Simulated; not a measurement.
Yb2Sn3 at 2 levels of theory: results, times and hardware

The system is a periodic cell of composition Yb2Sn3. A run at the r²SCAN level (5 atoms, 8×6×6 k mesh) needed 3.6 min, on 1 thread of an Intel Xeon 6975P-C (Granite Rapids). Every run below took under five minutes.

Cell: 5 atoms, edges of 4.501, 5.829 and 6.543 Å, angles of 70.2°, 90.3° and 67.1°, 29.37 Å³ per atom. Single points with forces, stress, bands on a path, DOS, Bader charges, populations and fields on a grid, run with an electronic-structure code. Settings: an 8×6×6 k mesh; no spin polarisation. Hardware for each run: 1 thread of an Intel Xeon 6975P-C (Granite Rapids).

Method  Basis        Gap (eV)  Pressure (GPa)  Largest force (eV/Å)  Wall time
PBE     PAW, 420 eV  none      0.0             0.003                 2.5 min
r²SCAN  PAW, 500 eV  none      −1.2            0.037                 3.6 min

No cost ratio is given, since the runs differ in settings.

The r²SCAN run was launched with:
    dft run input.yaml --threads 1 --pin off --max-ram 2560MiB --backend cpu --events-out ev --progress --plain --runs-dir out

Each time is the wall time of a single run on a shared host, where other jobs can slow it. The program was a development build of December 2026, and later builds may differ in speed. The results hold for the settings shown, and need not be converged.
